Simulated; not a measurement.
# The cost of calculations on Si4NH10Cl

Si4NH10Cl (SMILES N[SiH2][Si]([SiH3])([SiH3])Cl) has 16 atoms, and is taken here as neutral and with spin multiplicity 1. A run at the CCSD(T)/def2-SVP level (154 basis functions) needed 24 s, on 4 threads of an Arm Neoverse V2.

Neighbour distances include: Si–Cl 2.11 Å, Si–Si 2.35 Å, Si–N 1.74 Å, Si–H 1.49 to 1.50 Å. Single points, computed with an electronic-structure code. Hardware for each run: 4 threads of an Arm Neoverse V2.
- MP2 (def2-TZVPP, 381 functions; 26 frozen orbitals): 13 s; energy −1676.56124 hartree, correlation energy −0.90386 hartree
- CCSD(T) (def2-SVP, 154 functions; 26 frozen orbitals): 24 s; energy −1675.83684 hartree, correlation energy −0.82046 hartree

No cost ratio is given, since the runs differ in settings.

Another geometry was used too. Neighbour distances include: Si–Cl 2.10 Å, Si–Si 2.34 to 2.35 Å, Si–N 1.73 Å, Si–H 1.47 to 1.48 Å. Single point, run with an electronic-structure code. Settings: def2-SVP (154 functions); no search from other starts. r²SCAN-D4 took 2.7 s on 4 threads of an Arm Neoverse V2. Result: energy −1678.27981 hartree.

The CCSD(T)/def2-SVP run was launched with `dft run input.yaml --threads 4 --pin off --max-ram 7830MiB --events-out events.jsonl --progress --plain --runs-dir runs`.

Times are wall-clock times, each measured once on a shared host, where other jobs can slow it. The program was a development build of December 2026, and later builds may differ in speed. Unless noted, its times include a search for a lower state from other starts. The results hold for the settings shown, and need not be converged.
